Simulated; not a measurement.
# Timings for C3H6GeO: HF and r²SCAN

C3H6GeO (SMILES [GeH3][C]1=COC1) has 11 atoms, and is taken here as neutral and with spin multiplicity 1. A run at the r²SCAN-D4/def2-SVP level (118 basis functions) took 2.3 s, on 2 threads of an Intel Xeon at 2.7 GHz. Every run below took under ten seconds.

Neighbour distances include: Ge–C 1.92 Å, C–O 1.37 to 1.44 Å, C–C 1.34 to 1.51 Å, Ge–H 1.49 Å. Single points, computed with an electronic-structure code. Each one ran with 2 threads of an Intel Xeon at 2.7 GHz.

| Method | Basis | Energy (hartree) | Wall time | Notes |
| --- | --- | --- | --- | --- |
| r²SCAN-D4 | def2-SVP (118 functions) | −2269.54937 | 2.3 s | no search from other starts |
| HF | STO-3G (44 functions) | −2241.25425 | 0.55 s |  |

No ratio is drawn from the two times, since the runs differ in settings.

The r²SCAN-D4/def2-SVP run was launched with `dft run input.yaml --threads 2 --pin off --max-ram 4350MiB --events-out events.jsonl --progress --plain --runs-dir runs`.

Times are wall-clock times, each measured once on a host shared with other jobs, which makes it rough. The times of the program are those of a development build of December 2026. Unless noted, its times include a search for a lower state from other starts. Results belong to these settings; their convergence is not shown here.
